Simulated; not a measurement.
# AlNH5Se: results and run times by method

AlNH5Se (SMILES [NH3+][AlH][SeH]) has 8 atoms, and is taken here with a charge of +1 and with spin multiplicity 3, which need not be its ground state. A run at the PBE0/def2-TZVPD level (182 basis functions) finished in 12 s, on 2 threads of an Arm Neoverse V2. Every run below took under a minute.

Neighbour distances include: Al–Se 2.27 Å, Al–N 2.01 Å, Se–H 1.48 Å, Al–H 1.56 Å. Single point, computed with an electronic-structure code. Settings: def2-TZVPD (182 functions); unrestricted. PBE0 took 12 s on 2 threads of an Arm Neoverse V2. Result: energy −2700.97602 hartree.

Another geometry was used too. Neighbour distances include: Al–Se 2.26 Å, Al–N 2.05 Å, Se–H 1.46 Å, Al–H 1.52 Å. Single point, computed with an electronic-structure code. Settings: def2-SVP (89 functions); unrestricted; no search from other starts. r²SCAN-D4 took 2.6 s on 2 threads of an Arm Neoverse V2. Result: energy −2700.93809 hartree.

The PBE0/def2-TZVPD run was launched with `dft run input.yaml --threads 2 --pin off --max-ram 4350MiB --events-out events.jsonl --progress --plain --runs-dir runs`.

Times are wall-clock times, each measured once on a shared host, where other jobs can slow it. The times of the program are those of a development build of December 2026. Unless noted, its times include a search for a lower state from other starts. Results belong to these settings; their convergence is not shown here.
